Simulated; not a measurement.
# What BLYP and CCSD(T) cost for AlSiNH6O

AlSiNH6O (SMILES [NH2][AlH][SiH2]O) has 10 atoms, and is taken here as neutral and with spin multiplicity 1. A run at the CCSD(T)/def2-TZVPP level (230 basis functions) took 85 s, on 2 threads of an Arm Neoverse V2. Every run below took under five minutes.

Neighbour distances include: Al–Si 2.47 Å, Si–O 1.67 Å, Al–N 1.77 Å, Si–H 1.49 to 1.50 Å. Single points, run with an electronic-structure code. Each run used 2 threads of an Arm Neoverse V2.

| Method | Basis | Energy (hartree) | Correlation energy (hartree) | HOMO–LUMO gap (eV) | Dipole (D) | Wall time | Notes |
| --- | --- | --- | --- | --- | --- | --- | --- |
| BLYP-D4 | def2-TZVPP (230 functions) | −665.63190 | – | 4.00 | – | 2.3 s |  |
| revPBE-D4 | def2-TZVPP (230 functions) | −665.51175 | – | 4.02 | – | 2.3 s |  |
| B97M-V | def2-TZVPP (230 functions) | −665.48958 | – | 4.34 | – | 10 s |  |
| r²SCAN-D4 | def2-TZVPP (230 functions) | −665.53110 | – | 4.45 | 2.17 | 5.5 s | also forces |
| HSE06-D4 | def2-TZVPP (230 functions) | −665.25341 | – | 5.11 | – | 3.4 s |  |
| PBE0-D4 | def2-TZVPP (230 functions) | −665.27307 | – | 5.87 | – | 3.1 s |  |
| r²SCAN0-D4 | def2-TZVPP (230 functions) | −665.50414 | – | 6.16 | – | 5.5 s |  |
| PBE-QIDH | def2-TZVPP (230 functions) | −665.07802 | – | – | – | 6.0 s | 12 frozen orbitals |
| MP2 | def2-QZVPP (434 functions) | −664.54418 | −0.71181 | – | – | 20 s | 12 frozen orbitals |
| RPA@PBE | def2-TZVPP (230 functions) | −664.87299 | −1.11763 | – | – | 6.5 s | 12 frozen orbitals |
| CCSD(T) | def2-TZVPP (230 functions) | −664.53461 | −0.72542 | – | – | 85 s | 12 frozen orbitals |

With matching settings and hardware, PBE-QIDH/def2-TZVPP took about 2.6 times as long as BLYP-D4/def2-TZVPP, RPA@PBE/def2-TZVPP about 2.8 times and CCSD(T)/def2-TZVPP about 37 times. No ratio to BLYP-D4/def2-TZVPP is drawn for r²SCAN-D4/def2-TZVPP or MP2/def2-QZVPP, since the runs differ in settings.

The CCSD(T)/def2-TZVPP run was launched with `dft run in.yaml --threads 2 --pin off --events-out ev --progress --plain --max-ram 4352MiB`.

Each time is the wall time of a single run on a shared host, where other jobs can slow it. The program was a development build of December 2026, and later builds may differ in speed. Unless noted, its times include a search for a lower state from other starts. Results belong to these settings; their convergence is not shown here.
